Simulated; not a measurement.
# C2STe: results and run times by method

C2STe has 4 atoms, and is taken here as neutral and with spin multiplicity 1. A run at the r²SCAN-D4/def2-SVP level (72 basis functions) finished in 4.2 s, on 1 thread of an Intel Xeon at 2.5 GHz (Skylake/Cascade Lake).

Neighbour distances: Te–S 2.38 Å, C–Te 2.20 Å, C–S 1.83 Å, C–C 1.45 Å. Single points, run with an electronic-structure code. Each one ran with 1 thread of an Intel Xeon at 2.5 GHz (Skylake/Cascade Lake).
- r²SCAN-D4 (def2-SVP, 72 functions; no search from other starts; core potential): 4.2 s; energy −742.06475 hartree
- HF (STO-3G, 46 functions): 2.1 s; energy −7014.86975 hartree

No cost ratio is given, since the runs differ in settings. A busy host probably lengthened the run of HF/STO-3G.

The r²SCAN-D4/def2-SVP run was launched with `dft run input.yaml --threads 1 --pin off --max-ram 2610MiB --events-out events.jsonl --progress --plain --runs-dir runs`.

Each time is the wall time of a single run on a host shared with other jobs, which makes it rough. The times of the program are those of a development build of December 2026. Unless noted, its times include a search for a lower state from other starts. Results belong to these settings; their convergence is not shown here.
